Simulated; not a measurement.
# CuCd31S32 at 2 levels of theory: results, times and hardware

The system is a supercell of composition CuCd31S32 with a charge of +1 per cell. A run at the HSE06 level (64 atoms, 1×1×1 shifted k mesh) finished in 47 s, on one NVIDIA GB200 GPU and 8 threads of an Arm Neoverse V2. Every run below took under a minute.

Cell: 64 atoms, edges of 11.649 Å, angles of 90°, 24.70 Å³ per atom. Single point with forces, populations and analysis of states, run with an electronic-structure code. Settings: plane waves to 420 eV with PAW; a 1×1×1 shifted k mesh; no spin polarisation; symmetry off. HSE06 took 47 s on one NVIDIA GB200 GPU and 8 threads of an Arm Neoverse V2. Result: gap 0.34 eV, largest force 0.141 eV/Å.

Starting cell: 64 atoms, edges of 11.649 Å, angles of 90°, 24.70 Å³ per atom. Its atoms' positions may differ from those above. Relaxation of the atoms, run with an electronic-structure code. Further output: populations. Settings: plane waves to 420 eV with PAW; a 1×1×1 shifted k mesh; no spin polarisation; symmetry off. PBEsol took 5.5 s on one NVIDIA GB200 GPU and 8 threads of an Arm Neoverse V2. Result: no gap.

The HSE06 run was launched with `dft run in.yaml --threads 8 --pin off --max-ram 118750MiB --runs-dir r --events-out ev --progress --plain --backend cuda --devices 0, --max-vram 170GiB`.

Each time is the wall time of a single run on a shared host, where other jobs can slow it. Other jobs may have used the GPU too. The program was a development build of December 2026, and later builds may differ in speed. Gaps lie between the cell's highest filled and lowest empty level on the k mesh. The 1×1×1 mesh is coarse, and a denser one would cost more. Results belong to these settings; their convergence is not shown here.
